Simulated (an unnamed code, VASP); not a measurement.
# What r²SCAN cost for H12S3O3

The system is a disordered cell of composition H12S3O3. A relaxation of the atoms at the r²SCAN-D3(BJ) level (18 atoms, 1×1×1 k mesh) finished in 2.3 min in the unnamed code, on 1 thread of an AMD EPYC 9R14 (Zen 4).

Starting cell: 18 atoms, edges of 6.463 Å, angles of 90°, 15.00 Å³ per atom. Relaxation of the atoms, run with the unnamed code. Settings: plane waves to 500 eV with PAW; a 1×1×1 k mesh; no spin polarisation. r²SCAN-D3(BJ) took 2.3 min on 1 thread of an AMD EPYC 9R14 (Zen 4). Result: gap 4.78 eV.

Cell: 18 atoms, edges of 6.463 Å, angles of 90°, 15.00 Å³ per atom. Its atoms' positions may differ from those above. Single point with forces and stress, computed with VASP 6.6.1. Settings: plane waves to 520 eV with PAW (H, O, S); a 1×1×1 k mesh; no spin polarisation; PBE. Result: pressure 0.4 GPa, largest force 4.066 eV/Å.

The forces show that the atoms are well away from equilibrium.

The r²SCAN-D3(BJ) run was launched with `dft run input.yaml --threads 1 --pin off --max-ram 3072MiB --backend cpu --events-out ev --progress --plain --runs-dir out`.

Each time is the wall time of a single run on a shared host, where other jobs can slow it. The unnamed code was a development build of December 2026, and later builds may differ in speed. Gaps lie between the cell's highest filled and lowest empty level on the k mesh. The 1×1×1 mesh is coarse, and a denser one would cost more. The results hold for the settings shown, and need not be converged.
